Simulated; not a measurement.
# The cost of calculations on Cd6O6

Cd6O6 has 12 atoms, and is taken here with a charge of −1 and with spin multiplicity 2. A run at the PBE0-D4/def2-SVP level (270 basis functions) needed 9.0 s, on 4 threads of an AMD EPYC 9R45 (Zen 5), building on an earlier run.

Neighbour distances: Cd–Cd 2.85 to 3.56 Å, Cd–O 1.95 to 2.61 Å, O–O 1.42 to 1.45 Å. Single points, run with an electronic-structure code. Settings: def2-SVP (270 functions); unrestricted; no search from other starts; core potential; started from an earlier run. Each run used 4 threads of an AMD EPYC 9R45 (Zen 5).
- PBE-D4: 5.5 s; energy −1456.88550 hartree
- PBE0-D4: 9.0 s; energy −1456.74500 hartree

No ratio is drawn from the two times, because of a start from an earlier run.

The PBE0-D4 run was launched with `dft run in.yaml --threads 4 --pin off --events-out ev --progress --plain --max-ram 6963MiB`.

Each time is the wall time of a single run on a shared host, where other jobs can slow it. The program was a development build of December 2026, and later builds may differ in speed. The results hold for the settings shown, and need not be converged.
